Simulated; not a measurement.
# What r²SCAN and CCSD(T) cost for SnPNH6F

SnPNH6F (SMILES [NH3+][SnH]([F])[PH2]) has 10 atoms, and is taken here with a charge of +1 and with spin multiplicity 1. A run at the CCSD(T)/def2-SVP level (102 basis functions) needed 12 s, on 2 threads of an Intel Xeon Platinum 8375C (Ice Lake). Every run below took under a minute.

Neighbour distances include: Sn–P 2.48 Å, Sn–F 1.93 Å, Sn–N 2.26 Å, Sn–H 1.70 Å. Single points, run with an electronic-structure code. Settings: core potential. Each one ran with 2 threads of an Intel Xeon Platinum 8375C (Ice Lake).
- PBE0 (def2-TZVPD, 230 functions; also forces): 8.1 s; energy −713.45842 hartree, HOMO–LUMO gap 6.64 eV
- MP2 (def2-TZVPP, 238 functions; 11 frozen orbitals): 8.1 s; energy −712.32537 hartree, correlation energy −0.94714 hartree
- CCSD(T) (def2-SVP, 102 functions; 11 frozen orbitals): 12 s; energy −711.70848 hartree, correlation energy −0.65912 hartree

No ratio to PBE0/def2-TZVPD is drawn for MP2/def2-TZVPP or CCSD(T)/def2-SVP, since the runs differ in settings.

Another geometry was used too. Neighbour distances include: Sn–P 2.52 Å, Sn–F 1.98 Å, Sn–N 2.50 Å, Sn–H 1.82 Å. Single point, computed with an electronic-structure code. Settings: def2-SVP (102 functions); no search from other starts; core potential. r²SCAN-D4 took 2.5 s on 2 threads of an Intel Xeon Platinum 8375C (Ice Lake). Result: energy −713.37768 hartree, HOMO–LUMO gap 3.90 eV.

The CCSD(T)/def2-SVP run was launched with `dft run input.yaml --threads 2 --pin off --max-ram 4350MiB --events-out events.jsonl --progress --plain --runs-dir runs`.

Times are wall-clock times, each measured once on a shared host, where other jobs can slow it. The times of the program are those of a development build of December 2026. Unless noted, its times include a search for a lower state from other starts. Results belong to these settings; their convergence is not shown here.
